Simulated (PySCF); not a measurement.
# C5H8Cl2: results and run times by method

C5H8Cl2 (SMILES C=C(C)CC(Cl)Cl) has 15 atoms, and is taken here as neutral and with spin multiplicity 1. An NMR calculation at the PBE0/aug-cc-pVDZ level (241 basis functions) needed 49 s in PySCF, on 1 thread of an Intel Xeon Platinum 8259CL (Cascade Lake). Every run below took under a minute.

Neighbour distances: C–Cl 1.78 Å, C–C 1.32 to 1.52 Å, C–H 1.08 to 1.09 Å. NMR calculations with field gradients, computed with PySCF 2.14.0 (with in-house routines). Settings: density fitting. Each one ran with 1 thread of an Intel Xeon Platinum 8259CL (Cascade Lake).

| Method | Basis | Mean C shielding (ppm) | Mean H shielding (ppm) | HOMO–LUMO gap (eV) | Wall time |
| --- | --- | --- | --- | --- | --- |
| B3LYP | pcSseg-1 (173 functions) | 92.7 | 28.43 | 6.82 | 30 s |
| PBE0 | aug-cc-pVDZ (241 functions) | 113.3 | 28.25 | 7.02 | 49 s |

No ratio is drawn from the two times, since the runs differ in settings.

Each time is the wall time of a single run on a shared host, where other jobs can slow it. Results belong to these settings; their convergence is not shown here.
